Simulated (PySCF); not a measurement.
Timings for C2H7GeNS: PBE, B3LYP and more

C2H7GeNS (SMILES C[C](=S)[GeH2][NH2]) has 12 atoms, and is taken here as neutral and with spin multiplicity 1. An NMR calculation at the B3LYP/pcSseg-1 level (151 basis functions) took 14 s in PySCF, on 1 thread of an Arm Neoverse V1.

Neighbour distances include: Ge–N 1.84 Å, Ge–C 1.97 Å, C–S 1.62 Å, C–C 1.49 Å. NMR calculations, run with PySCF 2.14.0 (with in-house routines). Settings: pcSseg-1 (151 functions); density fitting.

Method  Mean C shielding (ppm)  Mean H shielding (ppm)  HOMO–LUMO gap (eV)  Wall time  Hardware
BP86    −6.1                    28.11                   1.87                21 s       1 thread, Arm Neoverse V1
PBE     −5.8                    28.06                   1.86                21 s       1 thread, Arm Neoverse V1
B3LYP   −10.9                   28.37                   3.54                14 s       1 thread, Arm Neoverse V1
PBE0    −4.7                    28.22                   3.94                26 s       1 thread, Arm Neoverse N1

At the same numerical settings on the same kind of machine, B3LYP took about 0.66 times as long as PBE. A ratio under one can come from fewer iterations or a quieter host. No ratio to PBE is drawn for PBE0, since the runs differ in hardware.

Times are wall-clock times, each measured once on a shared host, where other jobs can slow it. Results belong to these settings; their convergence is not shown here.
